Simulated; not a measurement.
CH4GeO: results and run times by method

CH4GeO (SMILES [CH2]1[OH+][GeH-]1) has 7 atoms, and is taken here as neutral and with spin multiplicity 1. A run at the r²SCAN-D4/def2-SVP level (80 basis functions) took 1.8 s, on 1 thread of an AMD EPYC 7R43 (Zen 3). Every run below took under ten seconds.

Neighbour distances include: Ge–O 2.21 Å, Ge–C 2.01 Å, C–O 1.47 Å, Ge–H 1.65 Å. Single points, run with an electronic-structure code. Hardware for each run: 1 thread of an AMD EPYC 7R43 (Zen 3).

Method     Basis                    Energy (hartree)  Wall time  Notes
r²SCAN-D4  def2-SVP (80 functions)  −2192.25821       1.8 s      no search from other starts
HF         STO-3G (32 functions)    −2165.23685       0.26 s

No cost ratio is given, since the runs differ in settings.

The r²SCAN-D4/def2-SVP run was launched with:
    dft run input.yaml --threads 1 --pin off --max-ram 2610MiB --events-out events.jsonl --progress --plain --runs-dir runs

Times are wall-clock times, each measured once on a host shared with other jobs, which makes it rough. The times of the program are those of a development build of December 2026. Unless noted, its times include a search for a lower state from other starts. Results belong to these settings; their convergence is not shown here.
